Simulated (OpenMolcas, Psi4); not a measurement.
# How long does CAM-B3LYP take for C2H6Se?

C2H6Se has 9 atoms, and is taken here with a charge of −1 and with spin multiplicity 2. A run at the CAM-B3LYP/def2-SVPD level (129 basis functions) needed 16 s in Psi4, on 1 thread of an Intel Xeon 6975P-C (Granite Rapids).

Neighbour distances: C–Se 1.95 Å, C–H 1.10 Å. Single point, computed with Psi4 1.11. Settings: def2-SVPD (129 functions); unrestricted; density fitting. CAM-B3LYP took 16 s on 1 thread of an Intel Xeon 6975P-C (Granite Rapids). Result: energy −2481.04079 hartree.

The highest filled level lies above zero in at least one run, where the extra charge is then held only by the finite basis.

Another geometry was used too. Neighbour distances: C–Se 1.94 Å, C–H 1.09 Å. Single point with forces, run with OpenMolcas 26.06. Settings: ANO-RCC-VTZP (187 functions); unrestricted; DKH2; RICD fitting; PBEsol. Result: energy −2507.14197 hartree.

The highest filled level lies above zero in at least one run, where the extra charge is then held only by the finite basis.

The CAM-B3LYP/def2-SVPD run was launched with `psi4 -n 1 calc.dat calc.out`.

Each time is the wall time of a single run on a host shared with other jobs, which makes it rough. Results belong to these settings; their convergence is not shown here.
